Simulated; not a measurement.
# Timings for BNOCl2: r²SCAN, MP2 and more

BNOCl2 (SMILES O=NB(Cl)Cl) has 5 atoms, and is taken here as neutral and with spin multiplicity 1. A run at the MP2/def2-TZVPP level (177 basis functions) took 16 s, on 1 thread of an Intel Xeon at 2.5 GHz (Skylake/Cascade Lake). Every run below took under a minute.

Neighbour distances: B–Cl 1.76 Å, N–O 1.20 Å, B–N 1.41 Å. Single points, computed with an electronic-structure code. Each one ran with 1 thread of an Intel Xeon at 2.5 GHz (Skylake/Cascade Lake).

| Method | Basis | Energy (hartree) | Correlation energy (hartree) | HOMO–LUMO gap (eV) | Dipole (D) | Wall time | Notes |
| --- | --- | --- | --- | --- | --- | --- | --- |
| PBE0 | def2-TZVPD (206 functions) | −1074.83547 | – | 3.27 | 0.30 | 21 s | also forces |
| MP2 | def2-TZVPP (177 functions) | −1073.95871 | −0.89328 | – | – | 16 s | 13 frozen orbitals |
| CCSD(T) | def2-SVP (78 functions) | −1073.31110 | −0.74141 | – | – | 14 s | 13 frozen orbitals |

No ratio to PBE0/def2-TZVPD is drawn for MP2/def2-TZVPP or CCSD(T)/def2-SVP, since the runs differ in settings.

Another geometry was used too. Neighbour distances: B–Cl 1.74 to 1.78 Å, N–O 1.19 Å, B–N 1.32 Å. Single point, computed with an electronic-structure code. Settings: def2-SVP (78 functions); no search from other starts. r²SCAN-D4 took 7.6 s on 1 thread of an Intel Xeon at 2.5 GHz (Skylake/Cascade Lake). Result: energy −1074.67896 hartree, HOMO–LUMO gap 0.80 eV.

A busy host probably lengthened the run of r²SCAN-D4.

The MP2/def2-TZVPP run was launched with `dft run input.yaml --threads 1 --pin off --max-ram 2610MiB --events-out events.jsonl --progress --plain --runs-dir runs`.

Each time is the wall time of a single run on a host shared with other jobs, which makes it rough. The program was a development build of December 2026, and later builds may differ in speed. Unless noted, its times include a search for a lower state from other starts. Results belong to these settings; their convergence is not shown here.
